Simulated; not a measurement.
# VH3SO3 at 3 levels of theory: results, times and hardware

VH3SO3 has 8 atoms, and is taken here as neutral and with spin multiplicity 3, which need not be its ground state. A run at the PBE0-D4/def2-TZVP level (193 basis functions) needed 19 s, on 4 threads of an Arm Neoverse V1. Every run below took under a minute.

Neighbour distances: V–S 2.02 Å, V–O 1.75 Å, O–H 0.97 Å. Single points, run with an electronic-structure code. Settings: def2-TZVP (193 functions); unrestricted; no search from other starts. Each run used 4 threads of an Arm Neoverse V1.

| Method | Energy (hartree) | Wall time | Notes |
| --- | --- | --- | --- |
| PBE-D4 | −1569.26638 | 9.0 s | started from an earlier run |
| r²SCAN-D4 | −1569.72320 | 22 s | started from an earlier run |
| PBE0-D4 | −1569.27519 | 19 s |  |

No ratio to PBE-D4 is drawn for r²SCAN-D4 or PBE0-D4, because of different settings or a start from an earlier run.

The PBE0-D4 run was launched with `dft run in.yaml --threads 4 --pin off --events-out ev --progress --plain --max-ram 3916MiB`.

Each time is the wall time of a single run on a host shared with other jobs, which makes it rough. The program was a development build of December 2026, and later builds may differ in speed. Results belong to these settings; their convergence is not shown here.
